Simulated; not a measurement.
C3H6N2SSi: results and run times by method

C3H6N2SSi (SMILES [SiH3]Sc1cc[nH]n1) has 13 atoms, and is taken here as neutral and with spin multiplicity 1. A run at the r²SCAN-D4/def2-SVP level (136 basis functions) took 2.2 s, on 4 threads of an Arm Neoverse V2. Every run below took under ten seconds.

Neighbour distances include: Si–S 2.17 Å, C–S 1.73 Å, N–N 1.34 Å, C–N 1.32 to 1.35 Å. Single points, computed with an electronic-structure code. Each run used 4 threads of an Arm Neoverse V2.

Method     Basis                     Energy (hartree)  Wall time  Notes
r²SCAN-D4  def2-SVP (136 functions)  −914.54838        2.2 s      no search from other starts
HF         STO-3G (49 functions)     −901.95281        0.18 s

No ratio is drawn from the two times, since the runs differ in settings.

The r²SCAN-D4/def2-SVP run was launched with:
    dft run input.yaml --threads 4 --pin off --max-ram 7830MiB --events-out events.jsonl --progress --plain --runs-dir runs

Times are wall-clock times, each measured once on a host shared with other jobs, which makes it rough. The program was a development build of December 2026, and later builds may differ in speed. Unless noted, its times include a search for a lower state from other starts. The results hold for the settings shown, and need not be converged.
